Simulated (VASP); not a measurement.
SmF2 at 2 levels of theory: results, times and hardware

The system is a crystal of composition SmF2. A run at the r²SCAN level (3 atoms, 10×10×6 k mesh) needed 30 min in VASP, with 1 MPI rank on an Intel Xeon.

Cell: 3 atoms, space group P-3m1, edges of 3.940, 3.940 and 5.240 Å, angles of 90°, 90° and 120°, 23.48 Å³ per atom. Single points with forces and stress, computed with VASP 6.6.1. Settings: a 10×10×6 k mesh. Each run used 1 MPI rank on an Intel Xeon.

Method  Basis                Gap (eV)  Pressure (GPa)  Largest force (eV/Å)  Net moment (μB)  Wall time  Notes
PBE     PAW (F, Sm), 600 eV  none      −2.1            0.162                 –                9.9 min    no spin polarisation
r²SCAN  PAW (F, Sm), 800 eV  none      −1.3            0.171                 5.96             30 min     spin-polarised; also populations and fields on a grid

No cost ratio is given, since the runs differ in settings. The time of r²SCAN includes a first step with PBE, which took 8.0 min.

Each step of the r²SCAN run was launched with:
    mpirun -np 1 vasp_std > vasp.out

Times are wall-clock times, each measured once on a shared host, where other jobs can slow it. Some runs may not have reached the lowest state. Results belong to these settings; their convergence is not shown here.
